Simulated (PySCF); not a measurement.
# The cost of calculations on C4H7O3

C4H7O3 (SMILES C=CCOC([O-])O) has 14 atoms, and is taken here with a charge of −1 and with spin multiplicity 1. A run at the ωB97X-D3(BJ)/ma-def2-TZVP level (287 basis functions) finished in 26 s in PySCF, on 1 thread of an Arm Neoverse V1. Every run below took under a minute.

Neighbour distances: C–O 1.28 to 1.49 Å, C–C 1.34 to 1.50 Å, O–H 0.97 Å, C–H 1.09 to 1.12 Å. Single points, computed with PySCF 2.14.0 (with in-house routines). Settings: density fitting. Hardware for each run: 1 thread of an Arm Neoverse V1.

| Method | Basis | Energy (hartree) | HOMO–LUMO gap (eV) | Wall time |
| --- | --- | --- | --- | --- |
| LDA | def2-SV(P) (112 functions) | −378.94879 | 2.71 | 9.5 s |
| ωB97X-D3(BJ) | ma-def2-TZVP (287 functions) | −382.58114 | 7.49 | 26 s |

No ratio is drawn from the two times, since the runs differ in settings. The highest filled level lies above zero in at least one run, where the extra charge is then held only by the finite basis.

Times are wall-clock times, each measured once on a host shared with other jobs, which makes it rough. The results hold for the settings shown, and need not be converged.
